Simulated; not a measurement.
The cost of calculations on Mg3Se3

Mg3Se3 has 6 atoms, and is taken here as neutral and with spin multiplicity 1. A run at the CCSD(T)/def2-SVP level (150 basis functions) took 49 s, on 4 threads of an Arm Neoverse V2, building on an earlier run. Every run below took under a minute.

Neighbour distances: Mg–Se 2.43 Å, Mg–Mg 3.28 Å. Single points, run with an electronic-structure code. Settings: no search from other starts. Hardware for each run: 4 threads of an Arm Neoverse V2.

Method     Basis                      Energy (hartree)  Correlation energy (hartree)  HOMO–LUMO gap (eV)  Wall time  Notes
BLYP-D4    def2-TZVP (240 functions)  −7805.33773       –                             2.55                3.8 s      started from an earlier run
PBE-D4     def2-TZVP (240 functions)  −7803.75855       –                             2.70                3.0 s      started from an earlier run
r²SCAN-D4  def2-TZVP (240 functions)  −7805.10404       –                             3.29                8.0 s      started from an earlier run
HF         6-31G (120 functions)      −7797.53029       –                             8.78                1.2 s
B3LYP-D4   6-31G (120 functions)      −7804.20621       –                             3.71                2.4 s
BHLYP-D4   def2-TZVP (240 functions)  −7805.18668       –                             5.82                7.5 s      started from an earlier run
PBE0-D4    def2-TZVP (240 functions)  −7804.04863       –                             4.38                12 s       started from an earlier run; also forces
MP2        def2-TZVP (240 functions)  −7800.05171       −1.36831                      –                   7.0 s      30 frozen orbitals; started from an earlier run
RPA@PBE    def2-TZVP (240 functions)  −7800.64692       −2.03781                      –                   8.0 s      30 frozen orbitals; started from an earlier run
CCSD(T)    def2-SVP (150 functions)   −7798.39796       −0.82201                      –                   49 s       30 frozen orbitals; started from an earlier run

At the same numerical settings on the same kind of machine, B3LYP-D4/6-31G took about 1.9 times as long as HF/6-31G. No ratio to HF/6-31G is drawn for the other higher levels, since the runs differ in settings.

The CCSD(T)/def2-SVP run was launched with:
    dft run in.yaml --threads 4 --pin off --events-out ev --progress --plain --max-ram 4787MiB

Each time is the wall time of a single run on a host shared with other jobs, which makes it rough. The program was a development build of December 2026, and later builds may differ in speed. The results hold for the settings shown, and need not be converged.
